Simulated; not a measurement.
# Zn4Te3O at 2 levels of theory: results, times and hardware

The system is a crystal of composition Zn4Te3O. A run at the r²SCAN level (8 atoms, 8×4×6 k mesh) finished in 67 s, on 1 thread of an Intel Xeon 6975P-C (Granite Rapids).

Cell: 8 atoms, space group Pmm2, edges of 4.155, 8.415 and 5.554 Å, angles of 90°, 24.27 Å³ per atom. Single points with forces and stress, run with an electronic-structure code. Settings: an 8×4×6 k mesh; no spin polarisation. Each run used 1 thread of an Intel Xeon 6975P-C (Granite Rapids).

| Method | Basis | Gap (eV) | Pressure (GPa) | Largest force (eV/Å) | Wall time | Notes |
| --- | --- | --- | --- | --- | --- | --- |
| PBE | PAW, 420 eV | none | 0.0 | 0.002 | 3.8 min | also bands on a path, DOS, Bader charges, populations and fields on a grid |
| r²SCAN | PAW, 500 eV | none | −2.0 | 0.156 | 67 s |  |

No cost ratio is given, since the runs differ in settings.

The r²SCAN run was launched with `dft run input.yaml --threads 1 --pin off --max-ram 2560MiB --backend cpu --events-out ev --progress --plain --runs-dir out`.

Each time is the wall time of a single run on a host shared with other jobs, which makes it rough. The program was a development build of December 2026, and later builds may differ in speed. The results hold for the settings shown, and need not be converged.
